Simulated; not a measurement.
# How long does r²SCAN take for Co36CH4S?

The system is a slab of composition Co36CH4S. A run at the r²SCAN level (42 atoms, 4×4×1 k mesh) finished in 43 s, on one NVIDIA H100 GPU and 2 threads of an AMD EPYC 7R13 (Zen 3). Every run below took under five minutes.

Cell: 42 atoms, edges of 7.530, 7.530 and 22.607 Å, angles of 90°, 90° and 60°. Single points with forces, computed with an electronic-structure code. Settings: a 4×4×1 k mesh; spin-polarised. Each run used one NVIDIA H100 GPU and 2 threads of an AMD EPYC 7R13 (Zen 3).
- LDA (plane waves to 420 eV with PAW): 2.1 min; no gap, largest force 1.149 eV/Å, net moment 60.66 μB
- PBE (plane waves to 420 eV with PAW): 12 s; no gap, largest force 0.742 eV/Å, net moment 61.98 μB
- r²SCAN (plane waves to 500 eV with PAW): 43 s; no gap, net moment 65.42 μB

No ratio to PBE is drawn for r²SCAN, since the runs differ in settings. The forces show that the atoms are well away from equilibrium.

Each time is the wall time of a single run on a host shared with other jobs, which makes it rough. Other jobs may have used the GPU too. The program was a development build of December 2026, and later builds may differ in speed. Results belong to these settings; their convergence is not shown here.
